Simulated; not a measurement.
# Timings for Hf2SnTe6: PBE, r²SCAN and more

The system is a crystal of composition Hf2SnTe6. A run at the r²SCAN level (9 atoms, 6×6×6 k mesh) took 79 s, on 4 threads of an AMD EPYC 9R45 (Zen 5).

Cell: 9 atoms, space group R-3, edges of 8.186 Å, angles of 51.1°, 34.05 Å³ per atom. Single points with forces and stress, run with an electronic-structure code. Settings: no spin polarisation. Each one ran with 4 threads of an AMD EPYC 9R45 (Zen 5).

| Method | Basis | k mesh | Gap (eV) | Pressure (GPa) | Largest force (eV/Å) | Wall time | Notes |
| --- | --- | --- | --- | --- | --- | --- | --- |
| LDA | PAW, 420 eV | 6×6×6 | none | −3.8 | 0.398 | 53 s | also bands on a path, DOS, Bader charges, populations and fields on a grid |
| PBE | PAW, 420 eV | 3×3×3 | none | −0.1 | 0.089 | 1.6 s |  |
| r²SCAN | PAW, 500 eV | 6×6×6 | none | −0.7 | 0.223 | 79 s | also bands on a path, DOS, Bader charges, populations and fields on a grid |

No ratio to PBE is drawn for r²SCAN, since the runs differ in settings.

The r²SCAN run was launched with `dft run input.yaml --threads 4 --pin off --max-ram 8192MiB --backend cpu --events-out ev --progress --plain --runs-dir out`.

Each time is the wall time of a single run on a host shared with other jobs, which makes it rough. The program was a development build of December 2026, and later builds may differ in speed. Results belong to these settings; their convergence is not shown here.
